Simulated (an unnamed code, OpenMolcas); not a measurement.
# CH3BClN at 14 levels of theory: results, times and hardware

CH3BClN (SMILES BN=CCl) has 7 atoms, and is taken here as neutral and with spin multiplicity 1. A run at the CCSD(T)/def2-TZVPP level (177 basis functions) finished in 24 s in the unnamed code, on 2 threads of an Intel Xeon Platinum 8559C (Emerald Rapids).

Neighbour distances include: C–Cl 1.75 Å, C–N 1.23 Å, B–N 1.36 Å, C–H 1.09 Å. Single points, run with the unnamed code. Each one ran with 2 threads of an Intel Xeon Platinum 8559C (Emerald Rapids).

| Method | Basis | Energy (hartree) | Correlation energy (hartree) | HOMO–LUMO gap (eV) | Dipole (D) | Wall time | Notes |
| --- | --- | --- | --- | --- | --- | --- | --- |
| BLYP-D4 | def2-TZVPP (177 functions) | −579.74084 | – | 5.09 | – | 1.2 s |  |
| revPBE-D4 | def2-TZVPP (177 functions) | −579.67117 | – | 5.11 | – | 1.6 s |  |
| B97M-V | def2-TZVPP (177 functions) | −579.65255 | – | 5.66 | – | 5.0 s |  |
| r²SCAN-D4 | def2-TZVPP (177 functions) | −579.66920 | – | 5.52 | 1.30 | 3.5 s | also forces |
| HSE06-D4 | def2-TZVPP (177 functions) | −579.45860 | – | 6.57 | – | 2.2 s |  |
| PBE0-D4 | def2-TZVPP (177 functions) | −579.47321 | – | 7.35 | – | 2.1 s |  |
| r²SCANh-D4 | def2-TZVPP (177 functions) | −579.66050 | – | 6.36 | – | 3.5 s |  |
| B2PLYP | def2-TZVPP (177 functions) | −579.53732 | – | – | – | 3.2 s | 8 frozen orbitals |
| MP2 | def2-QZVPP (331 functions) | −579.01756 | −0.69742 | – | – | 11 s | 8 frozen orbitals |
| RPA@PBE | def2-TZVPP (177 functions) | −579.32260 | −1.06794 | – | – | 3.1 s | 8 frozen orbitals |
| CCSD(T) | def2-TZVPP (177 functions) | −579.01533 | −0.71340 | – | – | 24 s | 8 frozen orbitals |

At the same numerical settings on the same kind of machine, B2PLYP/def2-TZVPP took about 2.6 times as long as BLYP-D4/def2-TZVPP, RPA@PBE/def2-TZVPP about 2.4 times and CCSD(T)/def2-TZVPP about 19 times. No ratio to BLYP-D4/def2-TZVPP is drawn for r²SCAN-D4/def2-TZVPP or MP2/def2-QZVPP, since the runs differ in settings.

Another geometry was used too. Neighbour distances include: C–Cl 1.75 Å, C–N 1.23 Å, B–N 1.35 Å, C–H 1.08 Å. Single points, run with OpenMolcas 26.06. Hardware for each run: 1 thread of an Intel Xeon 6975P-C (Granite Rapids).

| Method | Basis | Energy (hartree) | Correlation energy (hartree) | HOMO–LUMO gap (eV) | Dipole (D) | Notes |
| --- | --- | --- | --- | --- | --- | --- |
| BLYP | def2-SVP (75 functions) | −579.42659 | – | 5.11 | 1.40 | also forces |
| HF | def2-SVP (75 functions) | −578.00593 | – | 14.52 | 1.47 | also forces |
| PBE0 | def2-SVP (75 functions) | −579.17657 | – | 7.40 | 1.39 | also forces |
| MP2 | 6-31G** (75 functions) | −578.73120 | −0.50478 | – | – | 8 frozen orbitals |

At the same numerical settings on the same kind of machine, PBE0/def2-SVP took about as long as BLYP/def2-SVP. No ratio to BLYP/def2-SVP is drawn for MP2/6-31G**, since the runs differ in settings.

The CCSD(T)/def2-TZVPP run was launched with `dft run in.yaml --threads 2 --pin off --events-out ev --progress --plain --max-ram 4352MiB`.

Times are wall-clock times, each measured once on a shared host, where other jobs can slow it. The times of the unnamed code are those of a development build of December 2026. Unless noted, its times include a search for a lower state from other starts. Results belong to these settings; their convergence is not shown here.
